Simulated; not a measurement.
# The cost of calculations on C2B7

C2B7 has 9 atoms, and is taken here with a charge of −1 and with spin multiplicity 1. A run at the CCSD(T)/def2-SVPD level (180 basis functions) took 69 s, on 4 threads of an Arm Neoverse V2, building on an earlier run. Every run below took under five minutes.

Neighbour distances: B–C 1.38 to 1.41 Å, B–B 1.52 to 1.55 Å. Single points, run with an electronic-structure code. Settings: no search from other starts; started from an earlier run. Hardware for each run: 4 threads of an Arm Neoverse V2.

| Method | Basis | Energy (hartree) | Correlation energy (hartree) | HOMO–LUMO gap (eV) | Wall time | Notes |
| --- | --- | --- | --- | --- | --- | --- |
| PBE-D4 | def2-TZVPD (333 functions) | −249.66487 | – | 1.66 | 4.7 s | also forces |
| r²SCAN-D4 | def2-TZVPD (333 functions) | −249.85800 | – | 1.78 | 8.0 s |  |
| HF | def2-TZVPD (333 functions) | −248.24869 | – | 6.06 | 19 s |  |
| HSE06-D4 | def2-TZVPD (333 functions) | −249.64717 | – | 2.12 | 6.5 s |  |
| PBE0-D4 | def2-TZVPD (333 functions) | −249.66089 | – | 2.81 | 7.5 s |  |
| PBE-QIDH | def2-TZVPD (333 functions) | −249.58786 | – | – | 23 s | 9 frozen orbitals |
| MP2 | def2-TZVPD (333 functions) | −249.27316 | −1.02446 | – | 48 s | 9 frozen orbitals |
| CCSD(T) | def2-SVPD (180 functions) | −248.95308 | −0.97216 | – | 69 s | 9 frozen orbitals |

No ratio to PBE-D4/def2-TZVPD is drawn for the higher levels, since the runs differ in settings.

The CCSD(T)/def2-SVPD run was launched with `dft run in.yaml --threads 4 --pin off --events-out ev --progress --plain --max-ram 4787MiB`.

Each time is the wall time of a single run on a host shared with other jobs, which makes it rough. The program was a development build of December 2026, and later builds may differ in speed. The results hold for the settings shown, and need not be converged.
